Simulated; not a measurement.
# The cost of calculations on CH3AgF

CH3AgF (SMILES CF.[Ag+]) has 6 atoms, and is taken here with a charge of +1 and with spin multiplicity 1. A run at the CCSD(T)/def2-TZVPPD level (184 basis functions) took 60 s, on 4 threads of an Arm Neoverse V2. Every run below took under five minutes.

Neighbour distances: C–F 1.43 Å, C–H 1.09 Å. No bond of normal length joins Ag and CH3F, which come within 3.39 Å. Single points, computed with an electronic-structure code. Settings: def2-TZVPPD (184 functions); core potential. Each run used 4 threads of an Arm Neoverse V2.
- PBE-D4: 1.6 s; energy −286.35738 hartree
- r²SCAN-D4: 2.1 s; energy −286.47771 hartree
- B3LYP-D4: 1.7 s; energy −286.56582 hartree
- PBE0-D4: 1.4 s; energy −286.35732 hartree, HOMO–LUMO gap 3.98 eV
- ωB97M-V: 4.5 s; energy −286.39589 hartree
- CCSD(T) (2 frozen orbitals): 60 s; energy −286.07206 hartree, correlation energy −1.07084 hartree

On like hardware and at like settings, r²SCAN-D4 took about 1.4 times as long as PBE-D4, ωB97M-V about 2.9 times and CCSD(T) about 38 times.

The CCSD(T) run was launched with `dft run in.yaml --threads 4 --pin off --events-out ev --progress --plain --max-ram 9574MiB`.

Times are wall-clock times, each measured once on a shared host, where other jobs can slow it. The times of the program are those of a development build of December 2026. Unless noted, its times include a search for a lower state from other starts. Results belong to these settings; their convergence is not shown here.
